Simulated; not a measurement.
# What HF and r²SCAN cost for CH5AlNO

CH5AlNO (SMILES NC[O][AlH]) has 9 atoms, and is taken here as neutral and with spin multiplicity 2. A run at the r²SCAN-D4/def2-SVP level (85 basis functions) needed 2.1 s, on 2 threads of an Arm Neoverse V2. Every run below took under ten seconds.

Neighbour distances include: Al–O 1.65 Å, C–O 1.39 Å, C–N 1.45 Å, Al–H 1.59 Å. Single points, computed with an electronic-structure code. Settings: unrestricted. Each run used 2 threads of an Arm Neoverse V2.
- r²SCAN-D4 (def2-SVP, 85 functions; no search from other starts): 2.1 s; energy −413.17245 hartree
- HF (STO-3G, 29 functions): 0.10 s; energy −406.84307 hartree

No cost ratio is given, since the runs differ in settings.

The r²SCAN-D4/def2-SVP run was launched with `dft run input.yaml --threads 2 --pin off --max-ram 4350MiB --events-out events.jsonl --progress --plain --runs-dir runs`.

Each time is the wall time of a single run on a host shared with other jobs, which makes it rough. The times of the program are those of a development build of December 2026. Unless noted, its times include a search for a lower state from other starts. Results belong to these settings; their convergence is not shown here.
